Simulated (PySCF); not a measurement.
# Timings for C3H6O4S: OLYP and PBE0

C3H6O4S (SMILES COC=CS(=O)(=O)O) has 14 atoms, and is taken here as neutral and with spin multiplicity 1. An NMR calculation at the PBE0/IGLO-II level (225 basis functions) took 22 s in PySCF, on 1 thread of an Arm Neoverse V2. Every run below took under a minute.

Neighbour distances include: S–O 1.42 to 1.61 Å, C–S 1.78 Å, C–O 1.34 to 1.41 Å, C–C 1.32 Å. NMR calculations, run with PySCF 2.14.0 (with in-house routines). Settings: density fitting. Each run used 1 thread of an Arm Neoverse V2.
- OLYP (6-311G**, 188 functions): 30 s; mean C shielding 79.7 ppm, mean H shielding 27.27 ppm, HOMO–LUMO gap 4.68 eV
- PBE0 (IGLO-II, 225 functions): 22 s; mean C shielding 75.1 ppm, mean H shielding 27.10 ppm, HOMO–LUMO gap 6.80 eV

No cost ratio is given, since the runs differ in settings.

Each time is the wall time of a single run on a shared host, where other jobs can slow it. The results hold for the settings shown, and need not be converged.
